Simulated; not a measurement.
# Timings for OsPt3: PBE, MP2 and more

OsPt3 has 4 atoms, and is taken here as neutral and with spin multiplicity 5, which need not be its ground state. A run at the MP2/def2-TZVP level (160 basis functions) needed 7.5 s, on 4 threads of an Arm Neoverse V1, building on an earlier run. Every run below took under five minutes.

Neighbour distances: Os–Pt 2.31 to 2.33 Å. Single points, run with an electronic-structure code. Settings: def2-TZVP (160 functions); unrestricted; no search from other starts; core potential; started from an earlier run. Hardware for each run: 4 threads of an Arm Neoverse V1.

| Method | Energy (hartree) | Correlation energy (hartree) | Wall time | Notes |
| --- | --- | --- | --- | --- |
| PBE-D4 | −448.94395 | – | 8.5 s |  |
| r²SCAN-D4 | −448.92582 | – | 33 s |  |
| BHLYP-D4 | −448.05405 | – | 13 s |  |
| PBE0-D4 | −448.65247 | – | 12 s |  |
| ωB97M-V | −448.25113 | – | 92 s |  |
| B2PLYP | −447.97207 | – | 20 s | no frozen orbitals |
| MP2 | −446.73848 | −1.72056 | 7.5 s | no frozen orbitals |

No ratio to PBE-D4 is drawn for the higher levels, because of a start from an earlier run. ⟨S²⟩ of the unrestricted determinant reaches 7.55, against 6.00 for a pure spin state.

The MP2 run was launched with `dft run in.yaml --threads 4 --pin off --events-out ev --progress --plain --max-ram 3916MiB`.

Each time is the wall time of a single run on a shared host, where other jobs can slow it. The program was a development build of December 2026, and later builds may differ in speed. The results hold for the settings shown, and need not be converged.
